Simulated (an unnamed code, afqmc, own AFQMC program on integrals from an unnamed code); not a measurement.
# The cost of calculations on TaCl

TaCl has 2 atoms, and is taken here with a charge of +1 and with spin multiplicity 6, which need not be its ground state. A run at the CCSDT(Q)/def2-TZVPP level (98 basis functions) needed 29 s in the unnamed code, on one NVIDIA H100 GPU and 2 threads of an AMD EPYC 7R13 (Zen 3).

Neighbour distances: Ta–Cl 2.29 Å. Single points, computed with the unnamed code. Settings: core potential.

| Method | Basis | Energy (hartree) | Correlation energy (hartree) | Wall time | Hardware | Notes |
| --- | --- | --- | --- | --- | --- | --- |
| PBE | def2-TZVPP (98 functions) | −516.56381 | – | 7.0 s | 1 × NVIDIA H100 + 2 threads, AMD EPYC 7R13 (Zen 3) | unrestricted |
| r²SCAN | def2-TZVPP (98 functions) | −516.73257 | – | 8.5 s | 1 × NVIDIA H100 + 2 threads, AMD EPYC 7R13 (Zen 3) | unrestricted |
| HF | def2-TZVPP (98 functions) | −515.53454 | – | 14 s | 1 thread, AMD EPYC 7R13 (Zen 3) | unrestricted |
| B3LYP | def2-TZVPP (98 functions) | −516.75714 | – | 1.9 s | 1 × NVIDIA H100 + 2 threads, AMD EPYC 7R13 (Zen 3) | unrestricted |
| PBE0 | def2-TZVPP (98 functions) | −516.57059 | – | 1.8 s | 1 × NVIDIA H100 + 2 threads, AMD EPYC 7R13 (Zen 3) | unrestricted |
| ωB97M-V | def2-TZVPP (98 functions) | −516.61609 | – | 19 s | 1 × NVIDIA H100 + 2 threads, AMD EPYC 7R13 (Zen 3) | unrestricted |
| B2PLYP | def2-TZVPP (98 functions) | −516.41222 | – | 20 s | 1 × NVIDIA H100 + 2 threads, AMD EPYC 7R13 (Zen 3) | 9 frozen orbitals; unrestricted |
| MP2 | def2-SVP (50 functions) | −515.62439 | −0.26939 | 24 s | 1 thread, AMD EPYC | 5 frozen orbitals; restricted open-shell; also forces |
| RPA@PBE | def2-TZVPP (98 functions) | −515.93020 | −0.42163 | 7.0 s | 1 × NVIDIA H100 + 2 threads, AMD EPYC 7R13 (Zen 3) | 9 frozen orbitals; unrestricted |
| CCSD(T) | def2-TZVPP (98 functions) | −515.77700 | −0.24246 | 22 s | 1 × NVIDIA H100 + 2 threads, AMD EPYC 7R13 (Zen 3) | 9 frozen orbitals; unrestricted |
| CCSD(T) | def2-QZVPP (151 functions) | −515.81146 | −0.26254 | 32 s | 1 × NVIDIA H100 + 2 threads, AMD EPYC 7R13 (Zen 3) | 9 frozen orbitals; unrestricted |
| CCSDT(Q) | def2-TZVPP (98 functions) | −515.77838 | −0.24384 | 29 s | 1 × NVIDIA H100 + 2 threads, AMD EPYC 7R13 (Zen 3) | 9 frozen orbitals; unrestricted |

No ratio to PBE/def2-TZVPP is drawn for the higher levels, because of different hardware or settings or searches for a lower state. CCSDT(Q)/def2-TZVPP lies 1.38 millihartree below CCSD(T)/def2-TZVPP.

Another geometry was used too. Neighbour distances: Ta–Cl 2.88 Å. Single point, run with afqmc (an in-house AFQMC program). Settings: def2-SVP (50 functions); unrestricted; 11 correlated electrons; integrals made beforehand; AFQMC/CISD (phaseless, with the CISD trial state; statistical error 0.18 millihartree). Result: energy −515.56501 hartree.

The CCSDT(Q)/def2-TZVPP run was launched with `dft run in.yaml --threads 2 --pin off --events-out ev --progress --plain --max-ram 23808MiB --backend cuda --devices 0, --max-vram 18GiB`.

Times are wall-clock times, each measured once on a host shared with other jobs, which makes it rough. Other jobs may have used the GPU too. The unnamed code was a development build of December 2026, and later builds may differ in speed. Unless noted, its times include a search for a lower state from other starts. Results belong to these settings; their convergence is not shown here.
